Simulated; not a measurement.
What HF and r²SCAN cost for VN2H5O2

VN2H5O2 has 10 atoms, and is taken here as neutral and with spin multiplicity 1. A run at the r²SCAN-D4/def2-SVP level (112 basis functions) took 1.9 s, on 2 threads of an Intel Xeon 6975P-C (Granite Rapids). Every run below took under ten seconds.

Neighbour distances include: V–O 1.57 to 1.61 Å, V–N 1.76 Å, N–O 1.25 Å, V–H 1.49 Å. Single points, run with an electronic-structure code. Each run used 2 threads of an Intel Xeon 6975P-C (Granite Rapids).

Method     Basis                     Energy (hartree)  HOMO–LUMO gap (eV)  Wall time  Notes
r²SCAN-D4  def2-SVP (112 functions)  −1206.44039       2.22                1.9 s      no search from other starts
HF         STO-3G (43 functions)     −1191.17194       –                   0.34 s

No cost ratio is given, since the runs differ in settings.

The r²SCAN-D4/def2-SVP run was launched with:
    dft run input.yaml --threads 2 --pin off --max-ram 5220MiB --events-out events.jsonl --progress --plain --runs-dir runs

Each time is the wall time of a single run on a host shared with other jobs, which makes it rough. The times of the program are those of a development build of December 2026. Unless noted, its times include a search for a lower state from other starts. Results belong to these settings; their convergence is not shown here.
